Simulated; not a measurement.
# The cost of calculations on N3H2Se

N3H2Se (SMILES N[Se+]1N=N1) has 6 atoms, and is taken here with a charge of +1 and with spin multiplicity 1. A run at the r²SCAN-D4/def2-SVP level (84 basis functions) needed 1.1 s, on 2 threads of an Arm Neoverse V2. Every run below took under ten seconds.

Neighbour distances: N–Se 1.70 to 2.16 Å, N–N 1.13 Å, N–H 1.02 Å. Single points, computed with an electronic-structure code. Hardware for each run: 2 threads of an Arm Neoverse V2.

| Method | Basis | Energy (hartree) | Wall time | Notes |
| --- | --- | --- | --- | --- |
| r²SCAN-D4 | def2-SVP (84 functions) | −2566.13980 | 1.1 s | no search from other starts |
| HF | STO-3G (35 functions) | −2535.63858 | 0.14 s |  |

No cost ratio is given, since the runs differ in settings.

The r²SCAN-D4/def2-SVP run was launched with `dft run input.yaml --threads 2 --pin off --max-ram 4350MiB --events-out events.jsonl --progress --plain --runs-dir runs`.

Each time is the wall time of a single run on a shared host, where other jobs can slow it. The program was a development build of December 2026, and later builds may differ in speed. Unless noted, its times include a search for a lower state from other starts. The results hold for the settings shown, and need not be converged.
